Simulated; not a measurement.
# Timings for C2H6AlClO2: PBE, CCSD(T) and more

C2H6AlClO2 has 12 atoms, and is taken here as neutral and with spin multiplicity 1. A run at the CCSD(T)/def2-TZVPP level (292 basis functions) took 9.0 s, on one NVIDIA H100 GPU and 2 threads of an AMD EPYC 7R13 (Zen 3). Every run below took under ten seconds.

Neighbour distances include: Al–Cl 2.12 Å, Al–O 1.71 to 1.95 Å, Al–C 1.98 Å, C–O 1.50 Å. Single points, run with an electronic-structure code. Each run used one NVIDIA H100 GPU and 2 threads of an AMD EPYC 7R13 (Zen 3).

| Method | Basis | Energy (hartree) | Correlation energy (hartree) | HOMO–LUMO gap (eV) | Dipole (D) | Wall time | Notes |
| --- | --- | --- | --- | --- | --- | --- | --- |
| PBE-D4 | def2-TZVPP (292 functions) | −932.59111 | – | 5.62 | 3.83 | 3.0 s | also forces |
| r²SCAN-D4 | def2-TZVPP (292 functions) | −933.00612 | – | 6.50 | 3.90 | 3.5 s | also forces |
| B3LYP-D4 | def2-TZVPP (292 functions) | −933.23571 | – | 7.22 | 3.89 | 3.8 s | also forces |
| PBE0-D4 | def2-TZVPP (292 functions) | −932.66447 | – | 7.80 | – | 3.2 s |  |
| ωB97X-V | def2-TZVPP (292 functions) | −932.99955 | – | 12.10 | – | 5.5 s |  |
| B2PLYP | def2-TZVPP (292 functions) | −932.76511 | – | – | – | 4.6 s | 14 frozen orbitals |
| MP2 | def2-QZVPP (548 functions) | −931.86284 | −1.17950 | – | – | 6.0 s | 14 frozen orbitals |
| CCSD(T) | def2-TZVPP (292 functions) | −931.83080 | −1.17833 | – | – | 9.0 s | 14 frozen orbitals |

No ratio to PBE-D4/def2-TZVPP is drawn for the higher levels, because of different settings or a GPU on a shared host.

The CCSD(T)/def2-TZVPP run was launched with `dft run in.yaml --threads 2 --pin off --events-out ev --progress --plain --max-ram 22528MiB --backend cuda --devices 0, --max-vram 18GiB`.

Each time is the wall time of a single run on a host shared with other jobs, which makes it rough. Other jobs may have used the GPU too. The times of the program are those of a development build of December 2026. Unless noted, its times include a search for a lower state from other starts. The results hold for the settings shown, and need not be converged.
